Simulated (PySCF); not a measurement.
What LDA and PBE0 cost for C5H7F

C5H7F (SMILES C=CC=C(C)F) has 13 atoms, and is taken here as neutral and with spin multiplicity 1. An NMR calculation at the PBE0/pcSseg-1 level (137 basis functions) needed 18 s in PySCF, on 1 thread of an AMD EPYC. Every run below took under a minute.

Neighbour distances: C–F 1.34 Å, C–C 1.34 to 1.48 Å, C–H 1.09 to 1.10 Å. NMR calculations, computed with PySCF 2.14.0 (with in-house routines). Settings: pcSseg-1 (137 functions); density fitting. Each run used 1 thread of an AMD EPYC.

Method  Mean C shielding (ppm)  Mean H shielding (ppm)  HOMO–LUMO gap (eV)  Wall time  Notes
LDA     65.1                    26.71                   3.65                27 s
PBE0    71.8                    27.07                   5.63                18 s       continuum solvent, chloroform

No cost ratio is given, since the runs differ in settings.

Each time is the wall time of a single run on a shared host, where other jobs can slow it. The results hold for the settings shown, and need not be converged.
